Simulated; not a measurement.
How long does CCSD(T) take for CH3OZn?

CH3OZn (SMILES C[O][Zn]) has 6 atoms, and is taken here as neutral and with spin multiplicity 2. A run at the CCSD(T)/def2-TZVPP level (168 basis functions) finished in 26 s, on 4 threads of an Intel Xeon 6975P-C (Granite Rapids). Every run below took under a minute.

Neighbour distances: Zn–O 1.83 Å, C–O 1.40 Å, C–H 1.10 Å. Single points, computed with an electronic-structure code. Settings: unrestricted. Hardware for each run: 4 threads of an Intel Xeon 6975P-C (Granite Rapids).

Method     Basis                       Energy (hartree)  Correlation energy (hartree)  Dipole (D)  Wall time  Notes
BLYP-D4    def2-TZVPP (168 functions)  −1894.60597       –                             –           1.1 s
revPBE-D4  def2-TZVPP (168 functions)  −1894.39812       –                             –           1.1 s
B97M-V     def2-TZVPP (168 functions)  −1894.15541       –                             –           3.2 s
r²SCAN-D4  def2-TZVPP (168 functions)  −1894.46305       –                             1.37        1.8 s      also forces
BHLYP-D4   def2-TZVPP (168 functions)  −1894.43820       –                             –           1.6 s
HSE06-D4   def2-TZVPP (168 functions)  −1894.15396       –                             –           1.4 s
PBE0-D4    def2-TZVPP (168 functions)  −1894.16143       –                             –           1.4 s
PBE-QIDH   def2-TZVPP (168 functions)  −1893.89385       –                             –           2.1 s      11 frozen orbitals
MP2        def2-QZVPP (304 functions)  −1893.31142       −0.96230                      –           5.5 s      11 frozen orbitals
RPA@PBE    def2-TZVPP (168 functions)  −1893.51282       −1.28122                      –           2.2 s      11 frozen orbitals
CCSD(T)    def2-TZVPP (168 functions)  −1893.19718       −0.89630                      –           26 s       11 frozen orbitals

No ratio to BLYP-D4/def2-TZVPP is drawn for the higher levels, because of different settings or searches for a lower state.

The CCSD(T)/def2-TZVPP run was launched with:
    dft run in.yaml --threads 4 --pin off --events-out ev --progress --plain --max-ram 10444MiB

Times are wall-clock times, each measured once on a shared host, where other jobs can slow it. The times of the program are those of a development build of December 2026. Unless noted, its times include a search for a lower state from other starts. The results hold for the settings shown, and need not be converged.
